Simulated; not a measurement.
# The cost of calculations on CH2FSi2

CH2FSi2 (SMILES F[Si]#C[SiH2]) has 6 atoms, and is taken here as neutral and with spin multiplicity 2. A run at the r²SCAN-D4/def2-SVP level (74 basis functions) needed 5.1 s, on 1 thread of an Arm Neoverse V1. Every run below took under ten seconds.

Neighbour distances: Si–F 1.66 Å, Si–C 1.77 to 1.78 Å, Si–H 1.47 to 1.48 Å. Single points, run with an electronic-structure code. Settings: unrestricted. Each one ran with 1 thread of an Arm Neoverse V1.
- r²SCAN-D4 (def2-SVP, 74 functions; no search from other starts): 5.1 s; energy −717.60242 hartree
- HF (STO-3G, 30 functions): 1.2 s; energy −707.58245 hartree

No cost ratio is given, since the runs differ in settings. ⟨S²⟩ of the unrestricted determinant reaches 1.89, against 0.75 for a pure spin state.

The r²SCAN-D4/def2-SVP run was launched with `dft run input.yaml --threads 1 --pin off --max-ram 2610MiB --events-out events.jsonl --progress --plain --runs-dir runs`.

Each time is the wall time of a single run on a host shared with other jobs, which makes it rough. The program was a development build of December 2026, and later builds may differ in speed. Unless noted, its times include a search for a lower state from other starts. The results hold for the settings shown, and need not be converged.
